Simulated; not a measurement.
The cost of calculations on CH3BClSn

CH3BClSn has 7 atoms, and is taken here with a charge of +1 and with spin multiplicity 1. A run at the r²SCAN-D4/def2-SVP level (87 basis functions) finished in 4.5 s, on 1 thread of an Intel Xeon at 2.5 GHz (Skylake/Cascade Lake). Every run below took under ten seconds.

Neighbour distances include: Sn–Cl 2.53 Å, B–Cl 1.68 Å, B–C 1.37 Å, Sn–H 1.86 Å. Single points, run with an electronic-structure code. Each run used 1 thread of an Intel Xeon at 2.5 GHz (Skylake/Cascade Lake).

Method     Basis                    Energy (hartree)  Wall time  Notes
r²SCAN-D4  def2-SVP (87 functions)  −738.73596        4.5 s      no search from other starts; core potential
HF         STO-3G (49 functions)    −6481.12187       1.7 s

No ratio is drawn from the two times, since the runs differ in settings.

The r²SCAN-D4/def2-SVP run was launched with:
    dft run input.yaml --threads 1 --pin off --max-ram 2610MiB --events-out events.jsonl --progress --plain --runs-dir runs

Each time is the wall time of a single run on a host shared with other jobs, which makes it rough. The times of the program are those of a development build of December 2026. Unless noted, its times include a search for a lower state from other starts. The results hold for the settings shown, and need not be converged.
